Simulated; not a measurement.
# The cost of calculations on C2H3NOSe

C2H3NOSe has 8 atoms, and is taken here as neutral and with spin multiplicity 1. A run at the CCSD(T)/def2-TZVPP level (214 basis functions) took 42 s, on 4 threads of an AMD EPYC 9R45 (Zen 5). Every run below took under a minute.

Neighbour distances include: C–Se 1.78 Å, C–O 1.33 Å, C–N 1.29 Å, C–C 1.43 Å. Single points, computed with an electronic-structure code. Each run used 4 threads of an AMD EPYC 9R45 (Zen 5).

| Method | Basis | Energy (hartree) | Correlation energy (hartree) | HOMO–LUMO gap (eV) | Dipole (D) | Wall time | Notes |
| --- | --- | --- | --- | --- | --- | --- | --- |
| BLYP-D4 | def2-TZVPP (214 functions) | −2609.56394 | – | 1.81 | – | 0.70 s |  |
| revPBE-D4 | def2-TZVPP (214 functions) | −2609.32663 | – | 1.83 | – | 0.75 s |  |
| B97M-V | def2-TZVPP (214 functions) | −2609.08958 | – | 2.28 | – | 2.2 s |  |
| r²SCAN-D4 | def2-TZVPP (214 functions) | −2609.43839 | – | 2.11 | 4.56 | 1.4 s | also forces |
| HSE06-D4 | def2-TZVPP (214 functions) | −2609.03574 | – | 2.97 | – | 1.1 s |  |
| PBE0-D4 | def2-TZVPP (214 functions) | −2609.04271 | – | 3.74 | – | 1.1 s |  |
| r²SCAN0-D4 | def2-TZVPP (214 functions) | −2609.39399 | – | 3.93 | – | 1.5 s |  |
| PBE-QIDH | def2-TZVPP (214 functions) | −2608.67997 | – | – | – | 2.4 s | 13 frozen orbitals |
| MP2 | def2-QZVPP (407 functions) | −2608.06505 | −1.36914 | – | – | 11 s | 13 frozen orbitals |
| RPA@PBE | def2-TZVPP (214 functions) | −2608.13323 | −1.56648 | – | – | 2.3 s | 13 frozen orbitals |
| CCSD(T) | def2-TZVPP (214 functions) | −2607.71486 | −1.07538 | – | – | 42 s | 13 frozen orbitals |

With matching settings and hardware, PBE-QIDH/def2-TZVPP took about as long as B97M-V/def2-TZVPP, RPA@PBE/def2-TZVPP about as long and CCSD(T)/def2-TZVPP about 18 times as long. No ratio to B97M-V/def2-TZVPP is drawn for MP2/def2-QZVPP, since the runs differ in settings.

The CCSD(T)/def2-TZVPP run was launched with `dft run in.yaml --threads 4 --pin off --events-out ev --progress --plain --max-ram 10444MiB`.

Each time is the wall time of a single run on a shared host, where other jobs can slow it. The times of the program are those of a development build of December 2026. Unless noted, its times include a search for a lower state from other starts. Results belong to these settings; their convergence is not shown here.
